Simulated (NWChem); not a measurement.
How long does B3LYP take for SiPH3Cl2?

SiPH3Cl2 (SMILES P[SiH](Cl)Cl) has 7 atoms, and is taken here as neutral and with spin multiplicity 1. A run at the B3LYP/6-31G* level (82 basis functions) needed 25 s in NWChem, on 1 thread of an Intel Xeon 6975P-C (Granite Rapids). Every run below took under a minute.

Neighbour distances: Si–Cl 2.02 Å, Si–P 2.25 Å, P–H 1.39 Å, Si–H 1.46 Å. Single points with forces, run with NWChem 7.3.0. Each run used 1 thread of an Intel Xeon 6975P-C (Granite Rapids).

Method  Basis                      Energy (hartree)  HOMO–LUMO gap (eV)  Dipole (D)  Wall time  Notes
HF      3-21G (58 functions)       −1542.78358       13.96               3.61        3.3 s
B3LYP   6-31G* (82 functions)      −1553.13877       7.60                2.19        25 s       Cartesian functions
M06-2X  def2-SVPD (126 functions)  −1552.61901       9.47                1.86        34 s

No ratio to HF/3-21G is drawn for B3LYP/6-31G* or M06-2X/def2-SVPD, since the runs differ in settings.

The B3LYP/6-31G* run was launched with:
    python run.py

Each time is the wall time of a single run on a shared host, where other jobs can slow it. Results belong to these settings; their convergence is not shown here.
